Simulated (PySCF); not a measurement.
# What PBE and PBE0 cost for C8H16BP

C8H16BP (SMILES [BH3-][PH+]1C=CC(C(C)C)=C1C) has 26 atoms, and is taken here as neutral and with spin multiplicity 1. An NMR calculation at the PBE0/pcSseg-1 level (257 basis functions) needed 50 s in PySCF, on 1 thread of an Intel Xeon 6975P-C (Granite Rapids). Every run below took under five minutes.

Neighbour distances include: C–P 1.80 to 1.81 Å, B–P 1.92 Å, C–C 1.35 to 1.53 Å, P–H 1.42 Å. NMR calculations, run with PySCF 2.14.0 (with in-house routines). Settings: pcSseg-1 (257 functions); density fitting. Each run used 1 thread of an Intel Xeon 6975P-C (Granite Rapids).
- PBE: 65 s; mean C shielding 96.3 ppm, mean H shielding 28.76 ppm, HOMO–LUMO gap 3.30 eV
- PBE0 (continuum solvent, benzene; also field gradients): 50 s; mean C shielding 100.2 ppm, mean H shielding 28.86 ppm, HOMO–LUMO gap 5.16 eV

No ratio is drawn from the two times, since the runs differ in settings.

Each time is the wall time of a single run on a shared host, where other jobs can slow it. The results hold for the settings shown, and need not be converged.
